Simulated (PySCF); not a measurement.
The cost of calculations on C6H7NOS

C6H7NOS (SMILES N#CC1CC=CS(=O)C1) has 16 atoms, and is taken here as neutral and with spin multiplicity 1. An NMR calculation at the PBE0/pcSseg-1 level (195 basis functions) took 41 s in PySCF, on 1 thread of an Arm Neoverse V1. Every run below took under a minute.

Neighbour distances include: S–O 1.47 Å, C–S 1.82 to 1.86 Å, C–N 1.14 Å, C–C 1.32 to 1.53 Å. NMR calculations, computed with PySCF 2.14.0 (with in-house routines). Settings: pcSseg-1 (195 functions); density fitting. Hardware for each run: 1 thread of an Arm Neoverse V1.

Method   Mean C shielding (ppm)  Mean H shielding (ppm)  HOMO–LUMO gap (eV)  Wall time  Notes
HCTH407  100.0                   27.63                   3.88                25 s       continuum solvent, cyclohexane
PBE0     101.3                   27.76                   6.00                41 s       also field gradients and fields on a grid

No ratio is drawn from the two times, since the runs differ in settings.

Times are wall-clock times, each measured once on a host shared with other jobs, which makes it rough. Results belong to these settings; their convergence is not shown here.
